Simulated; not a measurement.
How long does CCSD(T) take for C3H9GeNO2?

C3H9GeNO2 (SMILES CCO[C](=O)[GeH2][NH2]) has 16 atoms, and is taken here as neutral and with spin multiplicity 1. A run at the CCSD(T)/def2-SVP level (161 basis functions) finished in 53 s, on 4 threads of an Arm Neoverse V2. Every run below took under a minute.

Neighbour distances include: Ge–N 1.83 Å, Ge–C 2.00 Å, C–O 1.20 to 1.43 Å, C–C 1.51 Å. Single points, computed with an electronic-structure code. Each one ran with 4 threads of an Arm Neoverse V2.

Method   Basis                       Energy (hartree)  Correlation energy (hartree)  Wall time  Notes
MP2      def2-TZVPP (360 functions)  −2399.97628       −1.44182                      9.3 s      15 frozen orbitals
CCSD(T)  def2-SVP (161 functions)    −2399.15447       −1.26685                      53 s       15 frozen orbitals

No cost ratio is given, since the runs differ in settings.

Another geometry was used too. Neighbour distances include: Ge–N 1.82 Å, Ge–C 2.00 Å, C–O 1.20 to 1.43 Å, C–C 1.52 Å. Single point, run with an electronic-structure code. Settings: def2-SVP (161 functions); no search from other starts. r²SCAN-D4 took 1.9 s on 4 threads of an Arm Neoverse V2. Result: energy −2401.26257 hartree.

The CCSD(T)/def2-SVP run was launched with:
    dft run input.yaml --threads 4 --pin off --max-ram 7830MiB --events-out events.jsonl --progress --plain --runs-dir runs

Times are wall-clock times, each measured once on a host shared with other jobs, which makes it rough. The program was a development build of December 2026, and later builds may differ in speed. Unless noted, its times include a search for a lower state from other starts. Results belong to these settings; their convergence is not shown here.
